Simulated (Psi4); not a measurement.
# The cost of calculations on C3H8S

C3H8S (SMILES CCSC) has 12 atoms, and is taken here as neutral and with spin multiplicity 3, which need not be its ground state. A run at the CCSD(T)/6-31G* level (76 basis functions) took 53 s in Psi4, on 1 thread of an AMD EPYC 9R45 (Zen 5). Every run below took under ten minutes.

Neighbour distances: C–S 1.80 Å, C–C 1.52 Å, C–H 1.09 Å. Single points, computed with Psi4 1.11. Settings: 6-31G* (76 functions); unrestricted.

| Method | Energy (hartree) | Correlation energy (hartree) | Dipole (D) | Wall time | Hardware | Notes |
| --- | --- | --- | --- | --- | --- | --- |
| PBE | −516.75674 | – | 2.00 | 50 s | 1 thread, Intel Xeon Platinum 8259CL (Cascade Lake) |  |
| revPBE | −516.99424 | – | 1.99 | 56 s | 1 thread, Intel Xeon Platinum 8259CL (Cascade Lake) | also forces |
| TPSS | −517.15207 | – | 2.01 | 2.9 min | 1 thread, Intel Xeon Platinum 8259CL (Cascade Lake) | also forces |
| r²SCAN | −516.99539 | – | 2.04 | 2.5 min | 1 thread, Intel Xeon Platinum 8259CL (Cascade Lake) | also forces |
| HF | −515.56618 | – | 1.95 | 4.5 s | 1 thread, Intel Xeon Platinum 8259CL (Cascade Lake) |  |
| B3LYP | −517.12251 | – | 1.92 | 31 s | 1 thread, AMD EPYC 9R45 (Zen 5) | also forces |
| TPSSh | −517.13622 | – | 2.00 | 3.0 min | 1 thread, Intel Xeon Platinum 8259CL (Cascade Lake) | also forces |
| ωB97M-V | −516.98937 | – | 1.95 | 6.2 min | 1 thread, Intel Xeon Platinum 8488C (Sapphire Rapids) |  |
| B2PLYP | −516.78707 | – | – | 25 s | 1 thread, Intel Xeon 6975P-C (Granite Rapids) | 8 frozen orbitals; density fitting for correlation |
| MP2 | −516.06888 | −0.50270 | – | 7.2 s | 1 thread, Intel Xeon Platinum 8259CL (Cascade Lake) | 8 frozen orbitals |
| MP3 | −516.11508 | −0.54890 | – | 6.6 s | 1 thread, Intel Xeon 6975P-C (Granite Rapids) | 8 frozen orbitals |
| CCSD(T) | −516.14318 | −0.57700 | – | 53 s | 1 thread, AMD EPYC 9R45 (Zen 5) | 8 frozen orbitals |

With matching settings and hardware, TPSS took about 3.1 times as long as revPBE, and TPSSh about 3.1 times. No ratio to revPBE is drawn for the other higher levels, since the runs differ in hardware or settings. MP2 gives 87 % of the correlation energy of CCSD(T).

The CCSD(T) run was launched with `python run.py`.

Times are wall-clock times, each measured once on a shared host, where other jobs can slow it. The results hold for the settings shown, and need not be converged.
